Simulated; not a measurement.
# How long does CCSD(T) take for C4H9NSi2?

C4H9NSi2 (SMILES C#C[SiH](C=C)N[SiH3]) has 16 atoms, and is taken here as neutral and with spin multiplicity 1. A run at the CCSD(T)/def2-SVP level (151 basis functions) needed 17 s, on 2 threads of an Intel Xeon 6975P-C (Granite Rapids).

Neighbour distances include: Si–N 1.74 Å, Si–C 1.85 to 1.86 Å, C–C 1.22 to 1.34 Å, Si–H 1.49 to 1.50 Å. Single points, computed with an electronic-structure code. Each run used 2 threads of an Intel Xeon 6975P-C (Granite Rapids).

| Method | Basis | Energy (hartree) | Correlation energy (hartree) | HOMO–LUMO gap (eV) | Dipole (D) | Wall time | Notes |
| --- | --- | --- | --- | --- | --- | --- | --- |
| PBE0 | def2-SVPD (220 functions) | −790.70888 | – | 6.73 | 1.43 | 7.5 s | also forces |
| MP2 | def2-TZVPP (365 functions) | −790.19704 | −1.07614 | – | – | 14 s | 15 frozen orbitals |
| CCSD(T) | def2-SVP (151 functions) | −789.65108 | −0.98202 | – | – | 17 s | 15 frozen orbitals |

No ratio to PBE0/def2-SVPD is drawn for MP2/def2-TZVPP or CCSD(T)/def2-SVP, since the runs differ in settings.

Another geometry was used too. Neighbour distances include: Si–N 1.73 to 1.74 Å, Si–C 1.86 to 1.89 Å, C–C 1.20 to 1.32 Å, Si–H 1.46 to 1.47 Å. Single point, computed with an electronic-structure code. Settings: def2-SVP (151 functions); no search from other starts. r²SCAN-D4 took 1.9 s on 2 threads of an Intel Xeon 6975P-C (Granite Rapids). Result: energy −791.01220 hartree, HOMO–LUMO gap 5.07 eV.

The CCSD(T)/def2-SVP run was launched with `dft run input.yaml --threads 2 --pin off --max-ram 5220MiB --events-out events.jsonl --progress --plain --runs-dir runs`.

Each time is the wall time of a single run on a host shared with other jobs, which makes it rough. The program was a development build of December 2026, and later builds may differ in speed. Unless noted, its times include a search for a lower state from other starts. The results hold for the settings shown, and need not be converged.
